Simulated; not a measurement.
# ZnAlH2OBr: results and run times by method

ZnAlH2OBr (SMILES [OH][Al]([ZnH])[Br]) has 6 atoms, and is taken here as neutral and with spin multiplicity 1. A run at the CCSD(T)/def2-SVP level (105 basis functions) needed 46 s, on 1 thread of an Intel Xeon at 2.5 GHz (Skylake/Cascade Lake). Every run below took under a minute.

Neighbour distances include: Al–Br 2.30 Å, Zn–Al 2.48 Å, Al–O 1.71 Å, Zn–H 1.57 Å. Single points, run with an electronic-structure code. Each run used 1 thread of an Intel Xeon at 2.5 GHz (Skylake/Cascade Lake).

| Method | Basis | Energy (hartree) | Correlation energy (hartree) | Wall time | Notes |
| --- | --- | --- | --- | --- | --- |
| MP2 | def2-TZVPP (213 functions) | −4669.75921 | −1.42440 | 26 s | 20 frozen orbitals |
| CCSD(T) | def2-SVP (105 functions) | −4668.44581 | −0.85609 | 46 s | 20 frozen orbitals |

No cost ratio is given, since the runs differ in settings.

Another geometry was used too. Neighbour distances include: Al–Br 2.29 Å, Zn–Al 2.43 Å, Al–O 1.65 Å, Zn–H 1.56 Å. Single point, computed with an electronic-structure code. Settings: def2-SVP (105 functions); no search from other starts. r²SCAN-D4 took 10 s on 1 thread of an Intel Xeon at 2.5 GHz (Skylake/Cascade Lake). Result: energy −4671.72393 hartree.

A busy host probably lengthened the run of r²SCAN-D4.

The CCSD(T)/def2-SVP run was launched with `dft run input.yaml --threads 1 --pin off --max-ram 2610MiB --events-out events.jsonl --progress --plain --runs-dir runs`.

Times are wall-clock times, each measured once on a host shared with other jobs, which makes it rough. The times of the program are those of a development build of December 2026. Unless noted, its times include a search for a lower state from other starts. Results belong to these settings; their convergence is not shown here.
